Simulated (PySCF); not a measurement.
# C6H7F: results and run times by method

C6H7F (SMILES FC1=CCC=CC1) has 14 atoms, and is taken here as neutral and with spin multiplicity 1. An NMR calculation at the PBE0/pcSseg-1 level (154 basis functions) needed 12 s in PySCF, on 1 thread of an Intel Xeon 6975P-C (Granite Rapids). Every run below took under a minute.

Neighbour distances: C–F 1.36 Å, C–C 1.32 to 1.50 Å, C–H 1.08 to 1.10 Å. NMR calculations, computed with PySCF 2.14.0 (with in-house routines). Settings: pcSseg-1 (154 functions); density fitting.

| Method | Mean C shielding (ppm) | Mean H shielding (ppm) | HOMO–LUMO gap (eV) | Wall time | Hardware | Notes |
| --- | --- | --- | --- | --- | --- | --- |
| CAM-B3LYP | 83.7 | 27.64 | 9.72 | 35 s | 1 thread, Arm Neoverse V1 |  |
| PBE0 | 87.3 | 27.50 | 7.20 | 12 s | 1 thread, Intel Xeon 6975P-C (Granite Rapids) | also field gradients |

No ratio is drawn from the two times, since the runs differ in hardware and settings.

Each time is the wall time of a single run on a shared host, where other jobs can slow it. Results belong to these settings; their convergence is not shown here.
